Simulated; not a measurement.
The cost of calculations on ZnSn2N2

The system is a crystal of composition ZnSn2N2. A run at the r²SCAN level (5 atoms, 12×12×4 k mesh) needed 22 s, on 1 thread of an Intel Xeon 6975P-C (Granite Rapids), building on an earlier run. Every run below took under a minute.

Cell: 5 atoms, space group R-3m, edges of 3.444, 3.444 and 9.551 Å, angles of 100.4°, 100.4° and 60°, 19.19 Å³ per atom. Single points, run with an electronic-structure code. Settings: a 12×12×4 k mesh; no spin polarisation; started from an earlier run. Each run used 1 thread of an Intel Xeon 6975P-C (Granite Rapids).

Method  Basis        Gap (eV)  Wall time  Notes
PBE     PAW, 420 eV  0.46      26 s       also bands on a path
r²SCAN  PAW, 500 eV  0.69      22 s       also analysis of states

No cost ratio is given, since the runs differ in settings.

The r²SCAN run was launched with:
    dft run input.yaml --threads 1 --pin off --max-ram 2560MiB --backend cpu --events-out ev --progress --plain --runs-dir out

Times are wall-clock times, each measured once on a host shared with other jobs, which makes it rough. The program was a development build of December 2026, and later builds may differ in speed. Gaps are read on the k mesh, which can miss the band edges. The results hold for the settings shown, and need not be converged.
